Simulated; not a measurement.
How long does G₀W₀@PBE take for MgSiN2?

The system is a crystal of composition MgSiN2. A run at the G₀W₀@PBE level (4 atoms, 6×6×4 k mesh) needed 5.8 min, on 2 threads of an Intel Xeon 6975P-C (Granite Rapids).

Cell: 4 atoms, space group P3m1, edges of 3.082, 3.082 and 5.256 Å, angles of 90°, 90° and 120°, 10.81 Å³ per atom. Single points, computed with an electronic-structure code. Settings: no spin polarisation.

Method      Basis        k mesh   Gap (eV)  Pressure (GPa)  Largest force (eV/Å)  Wall time  Hardware                                        Notes
PBE         PAW, 420 eV  6×6×4    1.68      4.6             0.265                 1.6 s      4 threads, Arm Neoverse N1                      also forces, stress and fields on a grid
r²SCAN      PAW, 500 eV  12×12×6  2.16      0.0             0.004                 9.5 s      2 threads, Arm Neoverse V1                      also forces, stress and bands on a path
HSE06       PAW, 420 eV  6×6×4    2.97      −0.9            0.067                 41 s       2 threads, Arm Neoverse V1                      also forces, stress, bands on a path and fields on a grid
G₀W₀@HSE06  PAW, 420 eV  6×6×4    3.84      –               –                     1.9 min    2 threads, Intel Xeon 6975P-C (Granite Rapids)  162 empty bands; screening to 140 eV; contour deformation
G₀W₀@LDA    PAW, 420 eV  6×6×4    3.29      –               –                     78 s       2 threads, Intel Xeon 6975P-C (Granite Rapids)  162 empty bands; screening to 140 eV; contour deformation
G₀W₀@PBE    PAW, 420 eV  6×6×4    3.31      –               –                     5.8 min    2 threads, Intel Xeon 6975P-C (Granite Rapids)  298 empty bands; screening to 210 eV; contour deformation

No ratio to PBE is drawn for the higher levels, since the runs differ in hardware and settings. The gap is 1.29 eV wider with HSE06 than with PBE. The 3.84 eV of G₀W₀@HSE06 is a quasiparticle gap; its starting point has 2.97 eV.

The G₀W₀@PBE run was launched with:
    dft run input.yaml --threads 2 --pin off --max-ram 3686MiB --backend cpu --events-out ev --progress --plain --runs-dir out

Times are wall-clock times, each measured once on a shared host, where other jobs can slow it. The program was a development build of December 2026, and later builds may differ in speed. Gaps are read on the k mesh, which can miss the band edges. The results hold for the settings shown, and need not be converged.
